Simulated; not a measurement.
Timings for C2H5BSe: LDA, CCSD(T) and more

C2H5BSe has 9 atoms, and is taken here as neutral and with spin multiplicity 1. A run at the CCSD(T)/def2-TZVPP level (211 basis functions) finished in 2.7 min, on 2 threads of an Arm Neoverse V1. Every run below took under five minutes.

Neighbour distances include: C–Se 1.76 Å, B–Se 2.55 Å, B–C 1.53 to 1.57 Å, C–H 1.09 to 1.10 Å. Single points, run with an electronic-structure code. Each one ran with 2 threads of an Arm Neoverse V1.

Method     Basis                       Energy (hartree)  Correlation energy (hartree)  HOMO–LUMO gap (eV)  Dipole (D)  Wall time  Notes
LDA        def2-TZVPP (211 functions)  −2501.16549       –                             1.91                –           1.6 s
BLYP-D4    def2-TZVPP (211 functions)  −2505.62417       –                             1.95                –           3.1 s
B97M-V     def2-TZVPP (211 functions)  −2505.20123       –                             2.39                –           15 s
r²SCAN-D4  def2-TZVPP (211 functions)  −2505.54802       –                             2.23                1.44        7.0 s      also forces
BHLYP-D4   def2-TZVPP (211 functions)  −2505.55365       –                             5.84                –           4.4 s
HSE06-D4   def2-TZVPP (211 functions)  −2505.20496       –                             3.12                –           4.6 s
PBE0-D4    def2-TZVPP (211 functions)  −2505.20887       –                             3.89                –           4.2 s
B2PLYP     def2-TZVPP (211 functions)  −2505.14563       –                             –                   –           9.5 s      12 frozen orbitals
MP2        def2-QZVPP (410 functions)  −2504.26157       −1.03798                      –                   –           36 s       12 frozen orbitals
RPA@PBE    def2-TZVPP (211 functions)  −2504.27952       −1.15999                      –                   –           8.5 s      12 frozen orbitals
CCSD(T)    def2-TZVPP (211 functions)  −2503.94485       −0.77328                      –                   –           2.7 min    12 frozen orbitals

With matching settings and hardware, B2PLYP/def2-TZVPP took about 5.8 times as long as LDA/def2-TZVPP, RPA@PBE/def2-TZVPP about 5.2 times and CCSD(T)/def2-TZVPP about 98 times. No ratio to LDA/def2-TZVPP is drawn for r²SCAN-D4/def2-TZVPP or MP2/def2-QZVPP, since the runs differ in settings.

The CCSD(T)/def2-TZVPP run was launched with:
    dft run in.yaml --threads 2 --pin off --events-out ev --progress --plain --max-ram 4352MiB

Each time is the wall time of a single run on a shared host, where other jobs can slow it. The times of the program are those of a development build of December 2026. Unless noted, its times include a search for a lower state from other starts. Results belong to these settings; their convergence is not shown here.
